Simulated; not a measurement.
# How long does CCSD(T) take for C2F2Ge?

C2F2Ge (SMILES FC(F)=[C]=[Ge]) has 5 atoms, and is taken here as neutral and with spin multiplicity 1. A run at the CCSD(T)/def2-SVP level (88 basis functions) needed 11 s, on 1 thread of an Arm Neoverse V1.

Neighbour distances: Ge–C 1.76 Å, C–F 1.32 Å, C–C 1.32 Å. Single points, computed with an electronic-structure code. Hardware for each run: 1 thread of an Arm Neoverse V1.

| Method | Basis | Energy (hartree) | Correlation energy (hartree) | HOMO–LUMO gap (eV) | Dipole (D) | Wall time | Notes |
| --- | --- | --- | --- | --- | --- | --- | --- |
| PBE0 | def2-TZVPD (208 functions) | −2352.38387 | – | 3.80 | 1.56 | 13 s | also forces |
| MP2 | def2-TZVPP (172 functions) | −2351.01194 | −1.01938 | – | – | 6.3 s | 13 frozen orbitals |
| CCSD(T) | def2-SVP (88 functions) | −2350.24992 | −0.85909 | – | – | 11 s | 13 frozen orbitals |

No ratio to PBE0/def2-TZVPD is drawn for MP2/def2-TZVPP or CCSD(T)/def2-SVP, since the runs differ in settings.

Another geometry was used too. Neighbour distances: Ge–C 1.79 Å, C–F 1.34 Å, C–C 1.30 Å. Single point, run with an electronic-structure code. Settings: def2-SVP (88 functions); no search from other starts. r²SCAN-D4 took 2.2 s on 1 thread of an Arm Neoverse V1. Result: energy −2352.20231 hartree.

The CCSD(T)/def2-SVP run was launched with `dft run input.yaml --threads 1 --pin off --max-ram 2610MiB --events-out events.jsonl --progress --plain --runs-dir runs`.

Each time is the wall time of a single run on a host shared with other jobs, which makes it rough. The program was a development build of December 2026, and later builds may differ in speed. Unless noted, its times include a search for a lower state from other starts. Results belong to these settings; their convergence is not shown here.
